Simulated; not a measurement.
# How long does r²SCAN take for CH8InSi2?

CH8InSi2 (SMILES [SiH3][CH2][In+][SiH3]) has 12 atoms, and is taken here with a charge of +1 and with spin multiplicity 1. A run at the r²SCAN-D4/def2-SVP level (116 basis functions) needed 1.2 s, on 2 threads of an Intel Xeon 6975P-C (Granite Rapids). Every run below took under ten seconds.

Neighbour distances include: In–Si 2.79 Å, In–C 2.32 Å, Si–C 1.92 Å, Si–H 1.46 to 1.48 Å. Single points, run with an electronic-structure code. Hardware for each run: 2 threads of an Intel Xeon 6975P-C (Granite Rapids).
- r²SCAN-D4 (def2-SVP, 116 functions; no search from other starts; core potential): 1.2 s; energy −811.53831 hartree, HOMO–LUMO gap 3.82 eV
- HF (STO-3G, 58 functions): 0.40 s; energy −6296.01571 hartree

No ratio is drawn from the two times, since the runs differ in settings.

The r²SCAN-D4/def2-SVP run was launched with `dft run input.yaml --threads 2 --pin off --max-ram 4350MiB --events-out events.jsonl --progress --plain --runs-dir runs`.

Times are wall-clock times, each measured once on a shared host, where other jobs can slow it. The times of the program are those of a development build of December 2026. Unless noted, its times include a search for a lower state from other starts. The results hold for the settings shown, and need not be converged.
